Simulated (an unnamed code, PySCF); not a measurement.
# The cost of calculations on C2H5Mg

C2H5Mg (SMILES [CH2][Mg][CH3]) has 8 atoms, and is taken here as neutral and with spin multiplicity 2. A run at the CCSD(T)/def2-QZVPP level (327 basis functions) needed 18 s in the unnamed code, on one NVIDIA H100 GPU and 2 threads of an AMD EPYC 7R13 (Zen 3).

Neighbour distances: Mg–C 2.05 to 2.08 Å, C–H 1.09 to 1.10 Å. Single points, run with the unnamed code. Settings: unrestricted.

| Method | Basis | Energy (hartree) | Correlation energy (hartree) | Dipole (D) | Wall time | Hardware | Notes |
| --- | --- | --- | --- | --- | --- | --- | --- |
| PBE-D4 | def2-TZVPP (164 functions) | −279.00709 | – | 0.02 | 2.2 s | 2 threads, AMD EPYC 7R13 (Zen 3) | also forces |
| r²SCAN-D4 | def2-TZVPP (164 functions) | −279.17204 | – | 0.04 | 4.5 s | 2 threads, AMD EPYC 7R13 (Zen 3) | also forces |
| B3LYP-D4 | def2-TZVPP (164 functions) | −279.28466 | – | 0.03 | 3.4 s | 2 threads, AMD EPYC 7R13 (Zen 3) | also forces |
| PBE0-D4 | def2-TZVPP (164 functions) | −279.04148 | – | – | 3.1 s | 2 threads, AMD EPYC 7R13 (Zen 3) |  |
| ωB97M-V | def2-TZVPP (164 functions) | −279.18172 | – | 0.05 | 9.0 s | 2 threads, AMD EPYC 7R13 (Zen 3) | also forces |
| B2PLYP | def2-TZVPP (164 functions) | −279.10341 | – | – | 4.0 s | 2 threads, AMD EPYC 7R13 (Zen 3) | 3 frozen orbitals |
| CCSD(T) | def2-TZVPP (164 functions) | −278.80854 | −0.58888 | – | 7.5 s | 1 × NVIDIA H100 + 2 threads, AMD EPYC 7R13 (Zen 3) | 3 frozen orbitals |
| CCSD(T) | def2-QZVPP (327 functions) | −278.88342 | −0.65129 | – | 18 s | 1 × NVIDIA H100 + 2 threads, AMD EPYC 7R13 (Zen 3) | 3 frozen orbitals |

No ratio to PBE-D4/def2-TZVPP is drawn for the higher levels, because of different hardware or settings or searches for a lower state.

Neighbour distances: Mg–C 2.05 to 2.08 Å, C–H 1.09 to 1.10 Å. Single points, run with PySCF 2.14.0. Settings: unrestricted; sfX2C. Hardware for each run: 1 thread of an Intel Xeon 6975P-C (Granite Rapids).

| Method | Basis | Energy (hartree) | Correlation energy (hartree) | Notes |
| --- | --- | --- | --- | --- |
| MP2 | ANO-RCC-VDZP (71 functions) | −279.03849 | −0.49019 | 3 frozen orbitals |
| CISD | pcSseg-1 (75 functions) | −278.84694 | −0.37976 | 3 frozen orbitals |

The CCSD(T)/def2-QZVPP run was launched with `dft run in.yaml --threads 2 --pin off --events-out ev --progress --plain --max-ram 32768MiB --backend cuda --devices 0, --max-vram 18GiB`.

Times are wall-clock times, each measured once on a host shared with other jobs, which makes it rough. Other jobs may have used the GPU too. The times of the unnamed code are those of a development build of December 2026. Unless noted, its times include a search for a lower state from other starts. Results belong to these settings; their convergence is not shown here.
